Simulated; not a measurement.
# The cost of calculations on C5H7FN2O

C5H7FN2O (SMILES COc1nc[nH]c1CF) has 16 atoms, and is taken here as neutral and with spin multiplicity 1. A run at the CCSD(T)/def2-SVP level (161 basis functions) took 91 s, on 4 threads of an Arm Neoverse V1.

Neighbour distances include: C–F 1.40 Å, C–O 1.34 to 1.42 Å, C–N 1.32 to 1.39 Å, C–C 1.39 to 1.48 Å. Single points, run with an electronic-structure code. Hardware for each run: 4 threads of an Arm Neoverse V1.

| Method | Basis | Energy (hartree) | Correlation energy (hartree) | Wall time | Notes |
| --- | --- | --- | --- | --- | --- |
| MP2 | def2-TZVPP (377 functions) | −478.47187 | −1.69443 | 14 s | 9 frozen orbitals |
| CCSD(T) | def2-SVP (161 functions) | −477.67642 | −1.45252 | 91 s | 9 frozen orbitals |

No ratio is drawn from the two times, since the runs differ in settings.

Another geometry was used too. Neighbour distances include: C–F 1.38 Å, C–O 1.35 to 1.42 Å, C–N 1.31 to 1.37 Å, C–C 1.38 to 1.49 Å. Single point, computed with an electronic-structure code. Settings: def2-SVP (161 functions); no search from other starts. r²SCAN-D4 took 3.3 s on 4 threads of an Arm Neoverse V1. Result: energy −478.68489 hartree.

The CCSD(T)/def2-SVP run was launched with `dft run input.yaml --threads 4 --pin off --max-ram 7830MiB --events-out events.jsonl --progress --plain --runs-dir runs`.

Times are wall-clock times, each measured once on a shared host, where other jobs can slow it. The program was a development build of December 2026, and later builds may differ in speed. Unless noted, its times include a search for a lower state from other starts. The results hold for the settings shown, and need not be converged.
